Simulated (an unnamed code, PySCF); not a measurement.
# Timings for InNH3OF: OPBE, CCSD(T) and more

InNH3OF (SMILES [NH2][In]([OH])[F]) has 7 atoms, and is taken here as neutral and with spin multiplicity 1. A run at the CCSD(T)/DZP-DKH level (108 basis functions) finished in 98 s in PySCF, on 1 thread of an Intel Xeon at 2.5 GHz (Skylake/Cascade Lake).

Neighbour distances include: In–F 1.97 Å, In–O 1.94 Å, In–N 2.05 Å, O–H 0.96 Å. The geometry need not be a minimum. Single points, run with PySCF 2.14.0. Each run used 1 thread of an Intel Xeon at 2.5 GHz (Skylake/Cascade Lake).

| Method | Basis | Energy (hartree) | Correlation energy (hartree) | HOMO–LUMO gap (eV) | Dipole (D) | Wall time | Notes |
| --- | --- | --- | --- | --- | --- | --- | --- |
| OPBE-D3(BJ) | STO-3G (45 functions) | −5915.34535 | – | 4.35 | 1.14 | 9.3 s |  |
| CCSD(T) | DZP-DKH (108 functions) | −6104.89447 | −0.96776 | – | – | 98 s | 21 frozen orbitals; sfX2C |

No cost ratio is given, since the runs differ in settings.

Neighbour distances at the start include: In–F 1.97 Å, In–O 1.94 Å, In–N 2.05 Å, O–H 0.96 Å. Geometry optimisation, run with the unnamed code. Settings: def2-SVP (83 functions); core potential; B3LYP. Result: energy −421.67212 hartree, dipole 2.15 D.

The CCSD(T)/DZP-DKH run was launched with `OMP_NUM_THREADS=1 python calc.py`.

Each time is the wall time of a single run on a host shared with other jobs, which makes it rough. The results hold for the settings shown, and need not be converged.
